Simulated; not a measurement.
Timings for C4H7FS: PBE, CCSD(T) and more

C4H7FS (SMILES C=CC(C)(F)S) has 13 atoms, and is taken here as neutral and with spin multiplicity 1. A run at the CCSD(T)/def2-TZVPP level (295 basis functions) needed 4.1 s, on one NVIDIA H100 GPU and 2 threads of an AMD EPYC 7R13 (Zen 3). Every run below took under ten seconds.

Neighbour distances include: C–S 1.82 Å, C–F 1.38 Å, C–C 1.32 to 1.52 Å, S–H 1.34 Å. Single points, computed with an electronic-structure code. Each one ran with one NVIDIA H100 GPU and 2 threads of an AMD EPYC 7R13 (Zen 3).

Method     Basis                       Energy (hartree)  Correlation energy (hartree)  HOMO–LUMO gap (eV)  Dipole (D)  Wall time  Notes
PBE-D4     def2-TZVPP (295 functions)  −654.29582        –                             4.67                1.53        1.9 s      also forces
r²SCAN-D4  def2-TZVPP (295 functions)  −654.60422        –                             5.14                1.62        2.1 s      also forces
B3LYP-D4   def2-TZVPP (295 functions)  −654.80714        –                             6.43                1.63        2.3 s      also forces
PBE0-D4    def2-TZVPP (295 functions)  −654.34761        –                             6.91                –           1.6 s
ωB97X-V    def2-TZVPP (295 functions)  −654.62899        –                             11.50               –           2.1 s
B2PLYP     def2-TZVPP (295 functions)  −654.43868        –                             –                   –           2.2 s      10 frozen orbitals
MP2        def2-QZVPP (565 functions)  −653.80526        −1.17610                      –                   –           3.1 s      10 frozen orbitals
CCSD(T)    def2-TZVPP (295 functions)  −653.79858        −1.19192                      –                   –           4.1 s      10 frozen orbitals

No ratio to PBE-D4/def2-TZVPP is drawn for the higher levels, because of different settings or a GPU on a shared host.

The CCSD(T)/def2-TZVPP run was launched with:
    dft run in.yaml --threads 2 --pin off --events-out ev --progress --plain --max-ram 22528MiB --backend cuda --devices 0, --max-vram 18GiB

Times are wall-clock times, each measured once on a shared host, where other jobs can slow it. Other jobs may have used the GPU too. The program was a development build of December 2026, and later builds may differ in speed. Unless noted, its times include a search for a lower state from other starts. The results hold for the settings shown, and need not be converged.
